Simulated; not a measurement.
# The cost of calculations on PNH2

PNH2 has 4 atoms, and is taken here as neutral and with spin multiplicity 3, which need not be its ground state. A run at the CCSDT(Q)/cc-pVTZ level (92 basis functions) took 17 s, on one NVIDIA H100 GPU and 2 threads of an AMD EPYC 7R13 (Zen 3).

Neighbour distances: P–N 1.63 Å, N–H 1.01 Å. Single points, run with an electronic-structure code. Settings: unrestricted.

| Method | Basis | Energy (hartree) | Correlation energy (hartree) | Wall time | Hardware | Notes |
| --- | --- | --- | --- | --- | --- | --- |
| PBE | cc-pVTZ (92 functions) | −397.05856 | – | 1.7 s | 1 × NVIDIA H100 + 2 threads, AMD EPYC 7R13 (Zen 3) |  |
| r²SCAN | cc-pVTZ (92 functions) | −397.22876 | – | 1.9 s | 1 × NVIDIA H100 + 2 threads, AMD EPYC 7R13 (Zen 3) |  |
| HF | cc-pVTZ (92 functions) | −396.36210 | – | 0.52 s | 1 thread, AMD EPYC 7R13 (Zen 3) |  |
| B3LYP | cc-pVTZ (92 functions) | −397.30541 | – | 1.3 s | 1 × NVIDIA H100 + 2 threads, AMD EPYC 7R13 (Zen 3) |  |
| PBE0 | cc-pVTZ (92 functions) | −397.09229 | – | 1.3 s | 1 × NVIDIA H100 + 2 threads, AMD EPYC 7R13 (Zen 3) |  |
| ωB97M-V | cc-pVTZ (92 functions) | −397.23794 | – | 1.9 s | 1 × NVIDIA H100 + 2 threads, AMD EPYC 7R13 (Zen 3) |  |
| B2PLYP | cc-pVTZ (92 functions) | −397.11815 | – | 1.8 s | 1 × NVIDIA H100 + 2 threads, AMD EPYC 7R13 (Zen 3) | 6 frozen orbitals |
| RPA@PBE | cc-pVTZ (92 functions) | −396.88826 | −0.54783 | 2.1 s | 1 × NVIDIA H100 + 2 threads, AMD EPYC 7R13 (Zen 3) | 6 frozen orbitals |
| CCSD(T) | cc-pVTZ (92 functions) | −396.71844 | −0.35634 | 3.1 s | 1 × NVIDIA H100 + 2 threads, AMD EPYC 7R13 (Zen 3) | 6 frozen orbitals |
| CCSD(T) | def2-QZVPP (187 functions) | −396.75291 | −0.37879 | 12 s | 4 threads, Arm Neoverse V2 | 6 frozen orbitals |
| CCSDT(Q) | cc-pVTZ (92 functions) | −396.71991 | −0.35780 | 17 s | 1 × NVIDIA H100 + 2 threads, AMD EPYC 7R13 (Zen 3) | 6 frozen orbitals |

No ratio to PBE/cc-pVTZ is drawn for the higher levels, because of different hardware or settings or searches for a lower state. CCSDT(Q)/cc-pVTZ lies 1.47 millihartree below CCSD(T)/cc-pVTZ.

Another geometry was used too. Neighbour distances: P–N 1.68 Å, N–H 1.01 Å. Single points, run with an electronic-structure code. Hardware for each run: 1 thread of an Intel Xeon 6975P-C (Granite Rapids).

| Method | Basis | Energy (hartree) | Correlation energy (hartree) | Wall time | Notes |
| --- | --- | --- | --- | --- | --- |
| PBE | cc-pVDZ (42 functions) | −397.02132 | – | 0.45 s | unrestricted |
| MP2 | 6-31G* (38 functions) | −396.55351 | −0.25768 | 0.27 s | no frozen orbitals; restricted open-shell; no search from other starts; also forces |
| FIC-NEVPT4(SD)(4,6) | 6-31G (26 functions) | −396.41381 | – | 1.4 s | frozen core; restricted open-shell; density fitting |

No ratio to PBE/cc-pVDZ is drawn for MP2/6-31G* or FIC-NEVPT4(SD)(4,6)/6-31G, since the runs differ in settings.

The CCSDT(Q)/cc-pVTZ run was launched with `dft run in.yaml --threads 2 --pin off --events-out ev --progress --plain --max-ram 16896MiB --backend cuda --devices 0, --max-vram 18GiB`.

Times are wall-clock times, each measured once on a shared host, where other jobs can slow it. Other jobs may have used the GPU too. The times of the program are those of a development build of December 2026. Unless noted, its times include a search for a lower state from other starts. Results belong to these settings; their convergence is not shown here.
